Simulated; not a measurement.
# Timings for As2Te3: PBE, G₀W₀@PBEsol and more

The system is a crystal of composition As2Te3. A run at the G₀W₀@PBEsol level (10 atoms, 4×4×2 k mesh) took 54 s, on one NVIDIA H100 GPU and 2 threads of an AMD EPYC 7R13 (Zen 3). Every run below took under ten minutes.

Cell: 10 atoms, space group C2/m, edges of 7.455, 7.455 and 9.899 Å, angles of 94.9°, 94.9° and 31.3°, 28.45 Å³ per atom. Single points, run with an electronic-structure code. Settings: no spin polarisation.

| Method | Basis | k mesh | Gap (eV) | Pressure (GPa) | Largest force (eV/Å) | Wall time | Hardware | Notes |
| --- | --- | --- | --- | --- | --- | --- | --- | --- |
| PBE | PAW, 420 eV | 6×6×2 | 0.44 | 2.1 | 0.236 | 3.8 s | 8 threads, Intel Xeon Platinum 8488C (Sapphire Rapids) | also forces and stress |
| r²SCAN | PAW, 500 eV | 6×6×2 | 0.55 | 1.3 | 0.131 | 47 s | 2 threads, Arm Neoverse V1 | also forces and stress |
| HSE06 | PAW, 420 eV | 6×6×2 | 0.78 | 0.1 | 0.287 | 4.9 min | 1 × NVIDIA H100 + 2 threads, AMD EPYC 7R13 (Zen 3) | also forces, stress and bands on a path |
| PBE0 | PAW, 420 eV | 6×6×2 | 1.32 | 0.1 | 0.341 | 5.6 min | 1 × NVIDIA H100 + 2 threads, AMD EPYC 7R13 (Zen 3) | also forces, stress and bands on a path |
| G₀W₀@PBEsol | PAW, 420 eV | 4×4×2 | 0.65 | – | – | 54 s | 1 × NVIDIA H100 + 2 threads, AMD EPYC 7R13 (Zen 3) | 551 empty bands; screening to 90 eV; contour deformation |

No ratio to PBE is drawn for the higher levels, since the runs differ in hardware and settings. From PBE to HSE06 the gap goes from 0.44 to 0.78 eV. The 0.65 eV of G₀W₀@PBEsol is a quasiparticle gap; its starting point has 0.48 eV.

The starting cell is the same as above. Relaxations of cell and atoms, run with an electronic-structure code. Settings: a 6×6×2 k mesh; no spin polarisation. Hardware for each run: 4 threads of an Intel Xeon Platinum 8488C (Sapphire Rapids).

| Method | Basis | Relaxed volume (Å³/atom) | Gap (eV) | Wall time |
| --- | --- | --- | --- | --- |
| PBE | PAW (an earlier set), 420 eV | 30.83 | 0.47 | 76 s |
| r²SCAN | PAW (an earlier set), 500 eV | 30.75 | 0.58 | 2.4 min |

No cost ratio is given, since the runs differ in settings.

The r²SCAN (relaxation) run was launched with `dft run input.yaml --threads 4 --pin off --max-ram 10240MiB --backend cpu --events-out ev --progress --plain --runs-dir out`.

Times are wall-clock times, each measured once on a shared host, where other jobs can slow it. Other jobs may have used the GPU too. The program was a development build of December 2026, and later builds may differ in speed. Gaps are read on the k mesh, which can miss the band edges. Results belong to these settings; their convergence is not shown here.
